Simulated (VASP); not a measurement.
Ba at 2 levels of theory: results, times and hardware

The system is a crystal of composition Ba. A relaxation of cell and atoms at the r²SCAN level (4 atoms, 8×8×8 k mesh) took 3.6 h in VASP, with 1 MPI rank on an Intel Xeon.

Starting cell: 4 atoms, space group I4/mcm, edges of 6.990 Å, angles of 107.5°, 107.5° and 113.4°, 65.48 Å³ per atom. Relaxations of cell and atoms, run with VASP 6.6.1. Settings: an 8×8×8 k mesh; no spin polarisation. Hardware for each run: 1 MPI rank on an Intel Xeon.

Method  Basis                Relaxed volume (Å³/atom)  Gap (eV)  Wall time
PBEsol  PAW (Ba_sv), 500 eV  58.99                     none      39 min
r²SCAN  PAW (Ba_sv), 550 eV  65.02                     none      3.6 h

No ratio is drawn from the two times, since the runs differ in settings. The time of r²SCAN includes a first relaxation with PBE, which took 32 min.

Each step of the r²SCAN run was launched with:
    mpirun -np 1 vasp_std > vasp.out

Each time is the wall time of a single run on a host shared with other jobs, which makes it rough. Results belong to these settings; their convergence is not shown here.
